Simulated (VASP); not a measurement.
The cost of calculations on AcS

The system is a crystal of composition AcS. A run at the r²SCAN level (4 atoms, 10×10×6 k mesh) finished in 25 min in VASP, with 1 MPI rank on an AMD EPYC (Zen 3).

Cell: 4 atoms, space group P6_3/mmc, edges of 4.268, 4.268 and 7.283 Å, angles of 90°, 90° and 120°, 28.73 Å³ per atom. Single points with forces and stress, computed with VASP 6.6.1. Settings: a 10×10×6 k mesh; no spin polarisation.

Method  Basis                Gap (eV)  Pressure (GPa)  Wall time  Hardware
LDA     PAW (Ac, S), 500 eV  none      −4.3            2.0 min    1 MPI rank, AMD EPYC (Zen 5)
PBE     PAW (Ac, S), 500 eV  none      −0.1            1.9 min    1 MPI rank, AMD EPYC (Zen 5)
r²SCAN  PAW (Ac, S), 800 eV  none      0.3             25 min     1 MPI rank, AMD EPYC (Zen 3)

No ratio to PBE is drawn for r²SCAN, since the runs differ in hardware and settings. The time of r²SCAN includes a first step with PBE, which took 5.4 min.

Each step of the r²SCAN run was launched with:
    mpirun -np 1 vasp_std > vasp.out

Each time is the wall time of a single run on a shared host, where other jobs can slow it. Results belong to these settings; their convergence is not shown here.
